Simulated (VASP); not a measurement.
# FeNi: results and run times by method

The system is a crystal of composition FeNi. A run at the r²SCAN level (2 atoms, 15×15×15 k mesh) finished in 33 min in VASP, with 1 MPI rank on an Intel Xeon (Emerald Rapids).

Cell: 2 atoms, space group R-3m, edges of 4.380 Å, angles of 33.4°, 11.32 Å³ per atom. Single points with forces, stress and populations, computed with VASP 6.6.1. Settings: spin-polarised.

| Method | Basis | k mesh | Gap (eV) | Pressure (GPa) | Net moment (μB) | Wall time | Hardware | Notes |
| --- | --- | --- | --- | --- | --- | --- | --- | --- |
| PBE | PAW (Fe, Ni), 600 eV | 6×6×6 | none | 0.0 | 3.22 | 99 s | 1 MPI rank, Intel Xeon Platinum 8375C (Ice Lake) |  |
| PBEsol | PAW (Fe, Ni), 600 eV | 21×21×21 | none | −9.3 | 3.19 | 27 min | 1 MPI rank, Intel Xeon | also fields on a grid |
| r²SCAN | PAW (Fe, Ni), 520 eV | 15×15×15 | none | −1.6 | 3.52 | 33 min | 1 MPI rank, Intel Xeon (Emerald Rapids) |  |

No ratio to PBE is drawn for r²SCAN, since the runs differ in hardware and settings. The time of r²SCAN includes a first step with PBE, which took 5.4 min.

Each step of the r²SCAN run was launched with `mpirun -np 1 vasp_std > vasp.out`.

Each time is the wall time of a single run on a host shared with other jobs, which makes it rough. The 6×6×6 mesh is coarse, and a denser one would cost more. The results hold for the settings shown, and need not be converged.
